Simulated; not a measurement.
# How long does PBE0 take for Sn2O6?

Sn2O6 has 8 atoms, and is taken here with a charge of −1 and with spin multiplicity 2. A run at the PBE0-D4/def2-TZVPD level (352 basis functions) needed 60 s, on 4 threads of an Arm Neoverse V1. Every run below took under five minutes.

Neighbour distances: Sn–Sn 3.14 Å, Sn–O 2.01 to 2.35 Å, O–O 1.42 to 1.43 Å. Single points, computed with an electronic-structure code. Settings: def2-TZVPD (352 functions); unrestricted; no search from other starts; core potential. Each one ran with 4 threads of an Arm Neoverse V1.
- PBE-D4 (started from an earlier run): 21 s; energy −879.57438 hartree
- PBE0-D4: 60 s; energy −879.51054 hartree

No ratio is drawn from the two times, since the runs differ in settings. The highest filled level lies above zero in at least one run, where the extra charge is then held only by the finite basis.

The PBE0-D4 run was launched with `dft run in.yaml --threads 4 --pin off --events-out ev --progress --plain --max-ram 8704MiB`.

Times are wall-clock times, each measured once on a shared host, where other jobs can slow it. The times of the program are those of a development build of December 2026. The results hold for the settings shown, and need not be converged.
